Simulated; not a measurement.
# Timings for Si3NH9S: r²SCAN, CCSD(T) and more

Si3NH9S (SMILES [SiH3][SiH2]N[SiH2]S) has 14 atoms, and is taken here as neutral and with spin multiplicity 1. A run at the CCSD(T)/def2-SVP level (131 basis functions) took 14 s, on 2 threads of an Intel Xeon Platinum 8259CL (Cascade Lake). Every run below took under a minute.

Neighbour distances include: Si–S 2.17 Å, Si–Si 2.35 Å, Si–N 1.75 to 1.76 Å, S–H 1.36 Å. Single points, computed with an electronic-structure code. Each one ran with 2 threads of an Intel Xeon Platinum 8259CL (Cascade Lake).

| Method | Basis | Energy (hartree) | Correlation energy (hartree) | Wall time | Notes |
| --- | --- | --- | --- | --- | --- |
| MP2 | def2-TZVPP (325 functions) | −1324.93428 | −0.76673 | 14 s | 21 frozen orbitals |
| CCSD(T) | def2-SVP (131 functions) | −1324.34969 | −0.70163 | 14 s | 21 frozen orbitals |

No ratio is drawn from the two times, since the runs differ in settings.

Another geometry was used too. Neighbour distances include: Si–S 2.15 Å, Si–Si 2.31 Å, Si–N 1.72 to 1.75 Å, S–H 1.32 Å. Single point, run with an electronic-structure code. Settings: def2-SVP (131 functions); no search from other starts. r²SCAN-D4 took 2.8 s on 2 threads of an Intel Xeon Platinum 8259CL (Cascade Lake). Result: energy −1326.31164 hartree, HOMO–LUMO gap 5.40 eV.

The CCSD(T)/def2-SVP run was launched with `dft run input.yaml --threads 2 --pin off --max-ram 5220MiB --events-out events.jsonl --progress --plain --runs-dir runs`.

Times are wall-clock times, each measured once on a shared host, where other jobs can slow it. The program was a development build of December 2026, and later builds may differ in speed. Unless noted, its times include a search for a lower state from other starts. Results belong to these settings; their convergence is not shown here.
